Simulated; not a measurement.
# How long does CCSD(T) take for GeSi2H8O?

GeSi2H8O (SMILES O[SiH2][SiH2][GeH3]) has 12 atoms, and is taken here as neutral and with spin multiplicity 1. A run at the CCSD(T)/def2-TZVPP level (275 basis functions) needed 3.3 min, on 4 threads of an Arm Neoverse V2. Every run below took under five minutes.

Neighbour distances include: Ge–Si 2.38 Å, Si–Si 2.34 Å, Si–O 1.65 Å, Ge–H 1.54 Å. Single points, computed with an electronic-structure code. Each one ran with 4 threads of an Arm Neoverse V2.

| Method | Basis | Energy (hartree) | Correlation energy (hartree) | HOMO–LUMO gap (eV) | Dipole (D) | Wall time | Notes |
| --- | --- | --- | --- | --- | --- | --- | --- |
| PBE-D4 | def2-TZVPP (275 functions) | −2735.41090 | – | 5.33 | 1.31 | 2.6 s | also forces |
| r²SCAN-D4 | def2-TZVPP (275 functions) | −2736.01436 | – | 5.91 | 1.36 | 5.5 s | also forces |
| PBE0-D4 | def2-TZVPP (275 functions) | −2735.52997 | – | 7.24 | – | 3.3 s |  |
| ωB97M-V | def2-TZVPP (275 functions) | −2735.90646 | – | 10.88 | 1.39 | 13 s | also forces |
| ωB97X-V | def2-TZVPP (275 functions) | −2735.80783 | – | 11.43 | – | 9.0 s |  |
| B2PLYP | def2-TZVPP (275 functions) | −2735.44528 | – | – | – | 6.0 s | 20 frozen orbitals |
| MP2 | def2-QZVPP (526 functions) | −2733.97488 | −1.06080 | – | – | 23 s | 20 frozen orbitals |
| CCSD(T) | def2-TZVPP (275 functions) | −2733.69016 | −0.84006 | – | – | 3.3 min | 20 frozen orbitals |

On like hardware and at like settings, r²SCAN-D4/def2-TZVPP took about 2.1 times as long as PBE-D4/def2-TZVPP, and ωB97M-V/def2-TZVPP about 4.8 times. No ratio to PBE-D4/def2-TZVPP is drawn for the other higher levels, since the runs differ in settings.

The CCSD(T)/def2-TZVPP run was launched with `dft run in.yaml --threads 4 --pin off --events-out ev --progress --plain --max-ram 10444MiB`.

Each time is the wall time of a single run on a shared host, where other jobs can slow it. The times of the program are those of a development build of December 2026. Unless noted, its times include a search for a lower state from other starts. The results hold for the settings shown, and need not be converged.
